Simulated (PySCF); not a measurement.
# C7H12 at 2 levels of theory: results, times and hardware

C7H12 (SMILES C=C1CC1C(C)C) has 19 atoms, and is taken here as neutral and with spin multiplicity 1. An NMR calculation at the PBE0/ANO-RCC-VDZP level (158 basis functions) finished in 38 s in PySCF, on 1 thread of an Arm Neoverse V2. Every run below took under a minute.

Neighbour distances: C–C 1.31 to 1.53 Å, C–H 1.08 to 1.10 Å. NMR calculations, run with PySCF 2.14.0 (with in-house routines). Settings: density fitting. Each run used 1 thread of an Arm Neoverse V2.

| Method | Basis | Mean C shielding (ppm) | Mean H shielding (ppm) | HOMO–LUMO gap (eV) | Wall time | Notes |
| --- | --- | --- | --- | --- | --- | --- |
| LC-ωPBE | def2-SVPD (236 functions) | 148.8 | 30.08 | 12.56 | 53 s | also field gradients |
| PBE0 | ANO-RCC-VDZP (158 functions) | 138.6 | 29.91 | 7.59 | 38 s |  |

No cost ratio is given, since the runs differ in settings.

Times are wall-clock times, each measured once on a shared host, where other jobs can slow it. The results hold for the settings shown, and need not be converged.
